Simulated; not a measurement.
The cost of calculations on Li3N3H6

Li3N3H6 has 12 atoms, and is taken here as neutral and with spin multiplicity 3, which need not be its ground state. A run at the PBE0-D4/def2-TZVP level (171 basis functions) needed 16 s, on 4 threads of an Intel Xeon at 2.5 GHz. Every run below took under a minute.

Neighbour distances: Li–N 1.92 Å, Li–Li 2.88 Å, N–H 1.03 Å. Single points, computed with an electronic-structure code. Settings: def2-TZVP (171 functions); unrestricted; no search from other starts. Each run used 4 threads of an Intel Xeon at 2.5 GHz.

Method     Energy (hartree)  Wall time  Notes
PBE-D4     −190.25863        7.0 s      started from an earlier run
r²SCAN-D4  −190.40533        21 s       started from an earlier run
PBE0-D4    −190.25188        16 s

No ratio to PBE-D4 is drawn for r²SCAN-D4 or PBE0-D4, because of different settings or a start from an earlier run.

The PBE0-D4 run was launched with:
    dft run in.yaml --threads 4 --pin off --events-out ev --progress --plain --max-ram 3916MiB

Times are wall-clock times, each measured once on a host shared with other jobs, which makes it rough. The times of the program are those of a development build of December 2026. The results hold for the settings shown, and need not be converged.
